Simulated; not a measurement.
# C6H16N2O2W at 3 levels of theory: results, times and hardware

C6H16N2O2W has 27 atoms, and is taken here with a charge of +1 and with spin multiplicity 2. A run at the PBE0-D4/def2-TZVP level (446 basis functions) finished in 58 s, on 4 threads of an AMD EPYC 7B13 (Zen 3).

Neighbour distances include: W–O 1.90 Å, W–N 1.77 Å, C–O 1.43 Å, C–C 1.53 Å. Single points, run with an electronic-structure code. Settings: def2-TZVP (446 functions); unrestricted; no search from other starts; core potential. Each run used 4 threads of an AMD EPYC 7B13 (Zen 3).

| Method | Energy (hartree) | Wall time | Notes |
| --- | --- | --- | --- |
| BLYP-D4 | −565.22421 | 19 s | started from an earlier run |
| PBE-D4 | −564.81817 | 17 s | started from an earlier run |
| PBE0-D4 | −564.76724 | 58 s |  |

No ratio to PBE-D4 is drawn for PBE0-D4, since the runs differ in settings.

The PBE0-D4 run was launched with `dft run in.yaml --threads 4 --pin off --events-out ev --progress --plain --max-ram 6963MiB`.

Each time is the wall time of a single run on a shared host, where other jobs can slow it. The program was a development build of December 2026, and later builds may differ in speed. The results hold for the settings shown, and need not be converged.
